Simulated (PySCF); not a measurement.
# The cost of calculations on C6H9FOSi

C6H9FOSi (SMILES C[SiH](C)c1occc1F) has 18 atoms, and is taken here as neutral and with spin multiplicity 1. A TDDFT calculation at the B3LYP/def2-SVPD level (262 basis functions) finished in 2.0 min in PySCF, on 1 thread of an Arm Neoverse N1.

Neighbour distances include: Si–C 1.88 to 1.90 Å, C–F 1.34 Å, C–O 1.34 to 1.35 Å, C–C 1.36 to 1.41 Å. NMR calculation with field gradients, run with PySCF 2.14.0 (with in-house routines). Settings: pcSseg-1 (205 functions); density fitting. PBE0 took 99 s on 1 thread of an Intel Xeon at 2.5 GHz. Result: mean C shielding 92.0 ppm, mean H shielding 29.35 ppm, HOMO–LUMO gap 6.55 eV.

Another geometry was used too. Neighbour distances include: Si–C 1.87 to 1.88 Å, C–F 1.32 Å, C–O 1.34 to 1.37 Å, C–C 1.36 to 1.42 Å. TDDFT calculation with polarisability, computed with PySCF 2.14.0 (with in-house routines). Settings: def2-SVPD (262 functions); density fitting; continuum solvent, acetone. B3LYP (6 singlets) took 2.0 min on 1 thread of an Arm Neoverse N1. Result: lowest singlet excitation 5.63 eV, HOMO–LUMO gap 6.02 eV.

Each time is the wall time of a single run on a host shared with other jobs, which makes it rough. The results hold for the settings shown, and need not be converged.
